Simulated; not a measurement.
# CHBF2Ge: results and run times by method

CHBF2Ge (SMILES FB=[CH][Ge][F]) has 6 atoms, and is taken here as neutral and with spin multiplicity 1. A run at the CCSD(T)/def2-SVP level (93 basis functions) finished in 15 s, on 1 thread of an Arm Neoverse V1.

Neighbour distances include: Ge–F 1.78 Å, Ge–C 1.96 Å, B–F 1.28 Å, B–C 1.38 Å. Single points, computed with an electronic-structure code. Hardware for each run: 1 thread of an Arm Neoverse V1.

| Method | Basis | Energy (hartree) | Correlation energy (hartree) | HOMO–LUMO gap (eV) | Dipole (D) | Wall time | Notes |
| --- | --- | --- | --- | --- | --- | --- | --- |
| PBE0 | def2-TZVPD (217 functions) | −2339.86613 | – | 5.18 | 2.95 | 14 s | also forces |
| MP2 | def2-TZVPP (186 functions) | −2338.50091 | −0.96883 | – | – | 6.9 s | 13 frozen orbitals |
| CCSD(T) | def2-SVP (93 functions) | −2337.75334 | −0.81536 | – | – | 15 s | 13 frozen orbitals |

No ratio to PBE0/def2-TZVPD is drawn for MP2/def2-TZVPP or CCSD(T)/def2-SVP, since the runs differ in settings.

Another geometry was used too. Neighbour distances include: Ge–F 1.83 Å, Ge–C 1.98 Å, B–F 1.28 Å, B–C 1.38 Å. Single point, run with an electronic-structure code. Settings: def2-SVP (93 functions); no search from other starts. r²SCAN-D4 took 2.5 s on 1 thread of an Arm Neoverse V1. Result: energy −2339.69098 hartree.

The CCSD(T)/def2-SVP run was launched with `dft run input.yaml --threads 1 --pin off --max-ram 2610MiB --events-out events.jsonl --progress --plain --runs-dir runs`.

Each time is the wall time of a single run on a shared host, where other jobs can slow it. The program was a development build of December 2026, and later builds may differ in speed. Unless noted, its times include a search for a lower state from other starts. Results belong to these settings; their convergence is not shown here.
